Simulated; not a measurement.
Timings for C2H5BrSi: r²SCAN, CCSD(T) and more

C2H5BrSi (SMILES C=[Si](C)Br) has 9 atoms, and is taken here as neutral and with spin multiplicity 1. A run at the CCSD(T)/def2-SVP level (103 basis functions) needed 9.3 s, on 2 threads of an Arm Neoverse V1. Every run below took under ten seconds.

Neighbour distances: Si–Br 2.23 Å, Si–C 1.71 to 1.87 Å, C–H 1.10 to 1.11 Å. Single points, computed with an electronic-structure code. Each run used 2 threads of an Arm Neoverse V1.

Method   Basis                       Energy (hartree)  Correlation energy (hartree)  Wall time  Notes
MP2      def2-TZVPP (222 functions)  −2940.77600       −0.73710                      6.3 s      16 frozen orbitals
CCSD(T)  def2-SVP (103 functions)    −2940.19492       −0.66471                      9.3 s      16 frozen orbitals

No cost ratio is given, since the runs differ in settings.

Another geometry was used too. Neighbour distances: Si–Br 2.25 Å, Si–C 1.75 to 1.88 Å, C–H 1.07 to 1.09 Å. Single point, run with an electronic-structure code. Settings: def2-SVP (103 functions); no search from other starts. r²SCAN-D4 took 2.0 s on 2 threads of an Arm Neoverse V1. Result: energy −2942.32844 hartree.

The CCSD(T)/def2-SVP run was launched with:
    dft run input.yaml --threads 2 --pin off --max-ram 4350MiB --events-out events.jsonl --progress --plain --runs-dir runs

Times are wall-clock times, each measured once on a shared host, where other jobs can slow it. The program was a development build of December 2026, and later builds may differ in speed. Unless noted, its times include a search for a lower state from other starts. Results belong to these settings; their convergence is not shown here.
